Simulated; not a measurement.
# B3N4 at 3 levels of theory: results, times and hardware

B3N4 has 7 atoms, and is taken here with a charge of −1 and with spin multiplicity 1. A run at the PBE0-D4/def2-TZVPD level (259 basis functions) finished in 2.7 s, on 4 threads of an AMD EPYC 7B13 (Zen 3). Every run below took under ten seconds.

Neighbour distances: N–N 1.39 Å, B–N 1.34 to 1.37 Å, B–B 1.93 to 2.02 Å. Single points, computed with an electronic-structure code. Settings: def2-TZVPD (259 functions); no search from other starts. Each one ran with 4 threads of an AMD EPYC 7B13 (Zen 3).
- PBE-D4 (started from an earlier run): 1.8 s; energy −293.35566 hartree, HOMO–LUMO gap 0.86 eV
- r²SCAN-D4 (started from an earlier run): 3.1 s; energy −293.54009 hartree, HOMO–LUMO gap 1.28 eV
- PBE0-D4: 2.7 s; energy −293.35261 hartree, HOMO–LUMO gap 2.59 eV

No ratio to PBE-D4 is drawn for r²SCAN-D4 or PBE0-D4, because of different settings or a start from an earlier run. The highest filled level lies above zero in at least one run, where the extra charge is then held only by the finite basis.

The PBE0-D4 run was launched with `dft run in.yaml --threads 4 --pin off --events-out ev --progress --plain --max-ram 4787MiB`.

Times are wall-clock times, each measured once on a host shared with other jobs, which makes it rough. The times of the program are those of a development build of December 2026. Results belong to these settings; their convergence is not shown here.
